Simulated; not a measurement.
# The cost of calculations on Ga4N4H14

Ga4N4H14 has 22 atoms, and is taken here as neutral and with spin multiplicity 3, which need not be its ground state. A run at the PBE-QIDH/def2-mTZVPP level (310 basis functions) took 15 s, on one NVIDIA H100 GPU and 2 threads of an AMD EPYC 7R13 (Zen 3). Every run below took under a minute.

Neighbour distances: Ga–N 1.96 to 2.05 Å, Ga–H 1.56 to 1.58 Å, N–H 1.02 to 1.03 Å. Single points, computed with an electronic-structure code. Settings: unrestricted; no search from other starts. Each run used one NVIDIA H100 GPU and 2 threads of an AMD EPYC 7R13 (Zen 3).
- PBE-D4 (def2-TZVP, 400 functions; started from an earlier run): 8.5 s; energy −7925.50959 hartree
- PBE0-D4 (def2-TZVP, 400 functions): 13 s; energy −7925.66878 hartree
- PBE-QIDH (def2-mTZVPP, 310 functions; 40 frozen orbitals; also forces): 15 s; energy −7924.16070 hartree

No ratio to PBE-D4/def2-TZVP is drawn for PBE0-D4/def2-TZVP or PBE-QIDH/def2-mTZVPP, since the runs differ in settings.

The PBE-QIDH/def2-mTZVPP run was launched with `dft run in.yaml --threads 2 --pin off --events-out ev --progress --plain --max-ram 22528MiB --backend cuda --devices 0, --max-vram 18GiB`.

Times are wall-clock times, each measured once on a host shared with other jobs, which makes it rough. Other jobs may have used the GPU too. The program was a development build of December 2026, and later builds may differ in speed. Results belong to these settings; their convergence is not shown here.
